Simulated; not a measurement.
How long does PBE0 take for BN3H8?

BN3H8 has 12 atoms, and is taken here as neutral and with spin multiplicity 1. A geometry optimisation at the PBE0-D4/6-31G* level (76 basis functions) took 63 s, on 1 thread of an Intel Xeon Platinum 8559C (Emerald Rapids).

Neighbour distances at the start: B–N 1.41 to 1.42 Å, N–H 1.01 to 1.04 Å, B–H 1.20 Å. No bond of normal length joins BN2H5 and NH3, which come within 1.87 Å. Geometry optimisation, computed with an electronic-structure code. Settings: 6-31G* (76 functions). PBE0-D4 took 63 s on 1 thread of an Intel Xeon Platinum 8559C (Emerald Rapids). Result: energy −193.75612 hartree, dipole 2.17 D.

Neighbour distances at the start: B–N 1.42 to 1.43 Å, N–H 1.01 to 1.04 Å, B–H 1.20 Å. No bond of normal length joins BN2H5 and NH3, which come within 1.87 Å. Geometry optimisation, run with an electronic-structure code. Settings: 6-31G* (76 functions). PBE-D4 took 81 s on 1 thread of an Arm Neoverse N1. Result: energy −193.72829 hartree, dipole 1.97 D.

The PBE0-D4 run was launched with:
    dft run input.yaml --threads 1 --pin off --max-ram 2048MiB --backend cpu --events-out ev --progress --plain --runs-dir out

Times are wall-clock times, each measured once on a host shared with other jobs, which makes it rough. The times of the program are those of a development build of December 2026. Unless noted, its times include a search for a lower state from other starts. The results hold for the settings shown, and need not be converged.
